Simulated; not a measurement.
How long does CCSD(T) take for AuF2?

AuF2 has 3 atoms, and is taken here with a charge of −1 and with spin multiplicity 1. A run at the CCSD(T)/def2-TZVPPD level (139 basis functions) finished in 9.0 s, on 4 threads of an Arm Neoverse V2, building on an earlier run.

Neighbour distances: Au–F 2.00 Å. Single points, computed with an electronic-structure code. Settings: no search from other starts; core potential; started from an earlier run. Hardware for each run: 4 threads of an Arm Neoverse V2.

Method      Basis                        Energy (hartree)  Correlation energy (hartree)  HOMO–LUMO gap (eV)  Wall time  Notes
PBE-D4      def2-TZVPD (123 functions)   −335.48296        –                             3.84                0.75 s     also forces
revPBE-D4   def2-TZVPD (123 functions)   −335.64583        –                             3.81                0.65 s
B97M-V      def2-TZVPD (123 functions)   −335.53326        –                             4.39                2.2 s
r²SCAN-D4   def2-TZVPD (123 functions)   −335.59956        –                             4.46                1.3 s
B3LYP-D4    def2-TZVPD (123 functions)   −335.67724        –                             5.81                0.75 s
r²SCAN0-D4  def2-TZVPD (123 functions)   −335.50161        –                             6.77                1.6 s
ωB97X-V     def2-TZVPD (123 functions)   −335.51378        –                             10.25               2.2 s
MP2         def2-TZVPD (123 functions)   −334.80298        −0.98032                      –                   0.65 s     2 frozen orbitals
RPA@PBE     def2-TZVPD (123 functions)   −335.12307        −1.35997                      –                   1.4 s      2 frozen orbitals
CCSD(T)     def2-TZVPPD (139 functions)  −334.98368        −1.15951                      –                   9.0 s      2 frozen orbitals

No ratio to PBE-D4/def2-TZVPD is drawn for the higher levels, since the runs differ in settings.

The CCSD(T)/def2-TZVPPD run was launched with:
    dft run in.yaml --threads 4 --pin off --events-out ev --progress --plain --max-ram 3916MiB

Each time is the wall time of a single run on a shared host, where other jobs can slow it. The program was a development build of December 2026, and later builds may differ in speed. The results hold for the settings shown, and need not be converged.
